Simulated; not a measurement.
# How long does r²SCAN take for CH4AgSSi?

CH4AgSSi (SMILES C[Si+]([S])[AgH-]) has 8 atoms, and is taken here as neutral and with spin multiplicity 2. A run at the r²SCAN-D4/def2-SVP level (101 basis functions) needed 1.6 s, on 2 threads of an AMD EPYC 9B45 (Zen 5).

Neighbour distances include: Ag–Si 2.55 Å, Si–S 2.03 Å, Si–C 1.93 Å, Ag–H 1.58 Å. Single points, run with an electronic-structure code. Settings: unrestricted. Each one ran with 2 threads of an AMD EPYC 9B45 (Zen 5).

| Method | Basis | Energy (hartree) | Wall time | Notes |
| --- | --- | --- | --- | --- |
| r²SCAN-D4 | def2-SVP (101 functions) | −874.86718 | 1.6 s | no search from other starts; core potential |
| HF | STO-3G (54 functions) | −5865.06890 | 6.3 s |  |

No cost ratio is given, since the runs differ in settings. ⟨S²⟩ of the unrestricted determinant reaches 1.44, against 0.75 for a pure spin state.

The r²SCAN-D4/def2-SVP run was launched with `dft run input.yaml --threads 2 --pin off --max-ram 4350MiB --events-out events.jsonl --progress --plain --runs-dir runs`.

Times are wall-clock times, each measured once on a host shared with other jobs, which makes it rough. The times of the program are those of a development build of December 2026. Unless noted, its times include a search for a lower state from other starts. The results hold for the settings shown, and need not be converged.
